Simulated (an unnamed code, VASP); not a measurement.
Timings for S: PBE, HSE06 and more

The system is S in a periodic box. A run at the HSE06-D3(BJ) level (1 atom, 1×1×1 k mesh) needed 3.1 s in the unnamed code, on one NVIDIA H100 GPU and 2 threads of an AMD EPYC 7R13 (Zen 3).

Cell: 1 atom, edges of 10.500, 11.000 and 11.500 Å, angles of 90°. Single points, run with the unnamed code. Settings: a 1×1×1 k mesh; spin-polarised. Each one ran with one NVIDIA H100 GPU and 2 threads of an AMD EPYC 7R13 (Zen 3).

Method        Basis        Gap (eV)  Net moment (μB)  Wall time  Notes
PBE           PAW, 420 eV  0.52      2.00             1.6 s      also forces
PBEsol        PAW, 420 eV  0.41      2.00             1.9 s      also forces
r²SCAN        PAW, 500 eV  1.29      2.00             5.2 s      also forces
HSE06-D3(BJ)  PAW, 420 eV  –         2.00             3.1 s

No ratio to PBE is drawn for r²SCAN or HSE06-D3(BJ), since the runs differ in settings.

The cell is the same as above. Single points with populations, run with VASP 6.6.1. Settings: plane waves to 400 eV with PAW (S); a 1×1×1 k mesh; spin-polarised; symmetry off; total moment held. Each one ran with 4 MPI ranks on an Intel Xeon 6975P-C (Granite Rapids).

Method        Net moment (μB)  Notes
PBE           2.00
r²SCAN+rVV10  2.00
HSE06-D3(BJ)  2.00             PRECFOCK = Fast

HSE06-D3(BJ) includes a first step with PBE.

Each step of the HSE06-D3(BJ) (VASP) run was launched with:
    mpirun -np 4 vasp_gam > vasp.out

Times are wall-clock times, each measured once on a host shared with other jobs, which makes it rough. Other jobs may have used the GPU too. The times of the unnamed code are those of a development build of December 2026. Gaps lie between the cell's highest filled and lowest empty level on the k mesh. The results hold for the settings shown, and need not be converged.
